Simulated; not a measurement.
# How long does r²SCAN take for Li2B3?

The system is a crystal of composition Li2B3. A run at the r²SCAN level (10 atoms, 12×12×6 k mesh) needed 91 s, on 1 thread of an Arm Neoverse V1. Every run below took under ten minutes.

Cell: 10 atoms, space group C2/m, edges of 5.903, 5.903 and 6.484 Å, angles of 95.3°, 95.3° and 28.6°, 10.77 Å³ per atom. Single points with forces and stress, computed with an electronic-structure code. Settings: a 12×12×6 k mesh; no spin polarisation. Each run used 1 thread of an Arm Neoverse V1.
- PBE (plane waves to 420 eV with PAW; also bands on a path, DOS, Bader charges and populations): 4.9 min; no gap, pressure 0.0 GPa, largest force 0.008 eV/Å
- r²SCAN (plane waves to 500 eV with PAW): 91 s; no gap, pressure −0.3 GPa, largest force 0.079 eV/Å

No cost ratio is given, since the runs differ in settings.

The r²SCAN run was launched with `dft run input.yaml --threads 1 --pin off --max-ram 2560MiB --backend cpu --events-out ev --progress --plain --runs-dir out`.

Each time is the wall time of a single run on a host shared with other jobs, which makes it rough. The program was a development build of December 2026, and later builds may differ in speed. Results belong to these settings; their convergence is not shown here.
